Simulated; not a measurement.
The cost of calculations on C5H4FOS

C5H4FOS (SMILES Oc1ccc(F)[s+]c1) has 12 atoms, and is taken here with a charge of +1 and with spin multiplicity 1. A run at the CCSD(T)/def2-SVP level (136 basis functions) took 28 s, on 4 threads of an Arm Neoverse V1. Every run below took under a minute.

Neighbour distances include: C–S 1.70 to 1.72 Å, C–F 1.31 Å, C–O 1.33 Å, C–C 1.39 to 1.42 Å. Single points, computed with an electronic-structure code. Hardware for each run: 4 threads of an Arm Neoverse V1.

Method   Basis                       Energy (hartree)  Correlation energy (hartree)  Wall time  Notes
MP2      def2-TZVPP (315 functions)  −764.79534        −1.42401                      9.9 s      12 frozen orbitals
CCSD(T)  def2-SVP (136 functions)    −764.01668        −1.22278                      28 s       12 frozen orbitals

No ratio is drawn from the two times, since the runs differ in settings.

Another geometry was used too. Neighbour distances include: C–S 1.68 to 1.71 Å, C–F 1.31 Å, C–O 1.32 Å, C–C 1.38 to 1.41 Å. Single point, computed with an electronic-structure code. Settings: def2-SVP (136 functions); no search from other starts. r²SCAN-D4 took 2.0 s on 4 threads of an Arm Neoverse V1. Result: energy −765.29084 hartree.

The CCSD(T)/def2-SVP run was launched with:
    dft run input.yaml --threads 4 --pin off --max-ram 7830MiB --events-out events.jsonl --progress --plain --runs-dir runs

Times are wall-clock times, each measured once on a shared host, where other jobs can slow it. The program was a development build of December 2026, and later builds may differ in speed. Unless noted, its times include a search for a lower state from other starts. The results hold for the settings shown, and need not be converged.
